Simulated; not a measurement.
MgAs at 10 levels of theory: results, times and hardware

MgAs has 2 atoms, and is taken here as neutral and with spin multiplicity 6, which need not be its ground state. A run at the CCSD(T)/def2-QZVPP level (152 basis functions) finished in 47 s, on 1 thread of an Arm Neoverse V2. Every run below took under a minute.

Neighbour distances: Mg–As 2.64 Å. Single points, computed with an electronic-structure code. Settings: def2-QZVPP (152 functions). Each one ran with 1 thread of an Arm Neoverse V2.

Method   Energy (hartree)  Correlation energy (hartree)  Wall time  Notes
BLYP     −2435.86597       –                             12 s       unrestricted
PBE      −2435.35819       –                             10 s       unrestricted
B97M-V   −2435.34590       –                             42 s       unrestricted
r²SCAN   −2435.78438       –                             12 s       unrestricted
HF       −2433.75919       –                             6.0 s      unrestricted
B3LYP    −2435.87183       –                             8.5 s      unrestricted
PBE0     −2435.44410       –                             8.0 s      unrestricted
ωB97M-V  −2435.66797       –                             24 s       unrestricted
B2PLYP   −2435.28765       –                             11 s       19 frozen orbitals; unrestricted
CCSD(T)  −2433.86339       −0.10553                      47 s       19 frozen orbitals; restricted open-shell

No ratio to PBE is drawn for the higher levels, because of different settings or searches for a lower state.

The CCSD(T) run was launched with:
    dft run in.yaml --threads 1 --pin off --events-out ev --progress --plain --max-ram 2393MiB

Times are wall-clock times, each measured once on a host shared with other jobs, which makes it rough. The program was a development build of December 2026, and later builds may differ in speed. Unless noted, its times include a search for a lower state from other starts. Results belong to these settings; their convergence is not shown here.
